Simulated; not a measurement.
# CH2Ge3: results and run times by method

CH2Ge3 (SMILES [CH2]=[Ge]=[Ge]=[Ge]) has 6 atoms, and is taken here as neutral and with spin multiplicity 3, which need not be its ground state. A run at the r²SCAN-D4/def2-SVP level (120 basis functions) needed 5.7 s, on 2 threads of an Arm Neoverse V2. Every run below took under a minute.

Neighbour distances: Ge–Ge 2.33 to 2.48 Å, Ge–C 1.85 Å, C–H 1.08 Å. Single points, computed with an electronic-structure code. Settings: unrestricted. Each run used 2 threads of an Arm Neoverse V2.
- r²SCAN-D4 (def2-SVP, 120 functions; no search from other starts): 5.7 s; energy −6269.37512 hartree
- HF (STO-3G, 61 functions): 13 s; energy −6193.66243 hartree

No cost ratio is given, since the runs differ in settings. ⟨S²⟩ of the unrestricted determinant reaches 2.78, against 2.00 for a pure spin state.

The r²SCAN-D4/def2-SVP run was launched with `dft run input.yaml --threads 2 --pin off --max-ram 4350MiB --events-out events.jsonl --progress --plain --runs-dir runs`.

Times are wall-clock times, each measured once on a host shared with other jobs, which makes it rough. The times of the program are those of a development build of December 2026. Unless noted, its times include a search for a lower state from other starts. The results hold for the settings shown, and need not be converged.
